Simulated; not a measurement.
# What r²SCAN and CCSD(T) cost for CHPSn

CHPSn (SMILES P=[C]=[Sn]) has 4 atoms, and is taken here as neutral and with spin multiplicity 1. A run at the CCSD(T)/def2-TZVPP level (137 basis functions) finished in 71 s, on 1 thread of an Intel Xeon at 2.5 GHz (Skylake/Cascade Lake).

Neighbour distances: Sn–C 1.99 Å, C–P 1.66 Å, P–H 1.43 Å. Single points, computed with an electronic-structure code. Hardware for each run: 1 thread of an Intel Xeon at 2.5 GHz (Skylake/Cascade Lake).
- r²SCAN-D4 (def2-SVP, 63 functions; no search from other starts; core potential): 3.0 s; energy −594.15494 hartree
- HF (STO-3G, 42 functions): 1.9 s; energy −6338.01311 hartree

No cost ratio is given, since the runs differ in settings.

Another geometry was used too. Neighbour distances: Sn–C 2.00 Å, C–P 1.65 Å, P–H 1.46 Å. Single point, run with an electronic-structure code. Settings: def2-TZVPP (137 functions); core potential. CCSD(T) (10 frozen orbitals) took 71 s on 1 thread of an Intel Xeon at 2.5 GHz (Skylake/Cascade Lake). Result: energy −593.10765 hartree, correlation energy −0.64699 hartree.

The CCSD(T)/def2-TZVPP run was launched with `dft run input.yaml --threads 1 --pin off --max-ram 2610MiB --events-out events.jsonl --progress --plain --runs-dir runs`.

Each time is the wall time of a single run on a host shared with other jobs, which makes it rough. The program was a development build of December 2026, and later builds may differ in speed. Unless noted, its times include a search for a lower state from other starts. Results belong to these settings; their convergence is not shown here.
